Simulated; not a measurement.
# CH6AlClSi2 at 4 levels of theory: results, times and hardware

CH6AlClSi2 (SMILES [Cl][Al]1[SiH2]C[SiH2]1) has 11 atoms, and is taken here as neutral and with spin multiplicity 1. A run at the CCSD(T)/def2-SVP level (116 basis functions) took 11 s, on 2 threads of an Arm Neoverse V1. Every run below took under a minute.

Neighbour distances include: Al–Cl 2.11 Å, Al–Si 2.45 Å, Si–C 1.92 Å, Si–H 1.50 Å. Single points, run with an electronic-structure code. Each one ran with 2 threads of an Arm Neoverse V1.
- PBE0 (def2-SVPD, 167 functions; also forces): 8.4 s; energy −1322.41173 hartree, HOMO–LUMO gap 4.40 eV, dipole 1.36 D
- MP2 (def2-TZVPP, 283 functions; 21 frozen orbitals): 11 s; energy −1321.43021 hartree, correlation energy −0.67405 hartree
- CCSD(T) (def2-SVP, 116 functions; 21 frozen orbitals): 11 s; energy −1320.87625 hartree, correlation energy −0.60854 hartree

No ratio to PBE0/def2-SVPD is drawn for MP2/def2-TZVPP or CCSD(T)/def2-SVP, since the runs differ in settings.

Another geometry was used too. Neighbour distances include: Al–Cl 2.03 Å, Al–Si 2.45 Å, Si–C 1.94 Å, Si–H 1.48 Å. Single point, computed with an electronic-structure code. Settings: def2-SVP (116 functions); no search from other starts. r²SCAN-D4 took 3.0 s on 2 threads of an Arm Neoverse V1. Result: energy −1322.81636 hartree.

The CCSD(T)/def2-SVP run was launched with `dft run input.yaml --threads 2 --pin off --max-ram 4350MiB --events-out events.jsonl --progress --plain --runs-dir runs`.

Times are wall-clock times, each measured once on a shared host, where other jobs can slow it. The times of the program are those of a development build of December 2026. Unless noted, its times include a search for a lower state from other starts. Results belong to these settings; their convergence is not shown here.
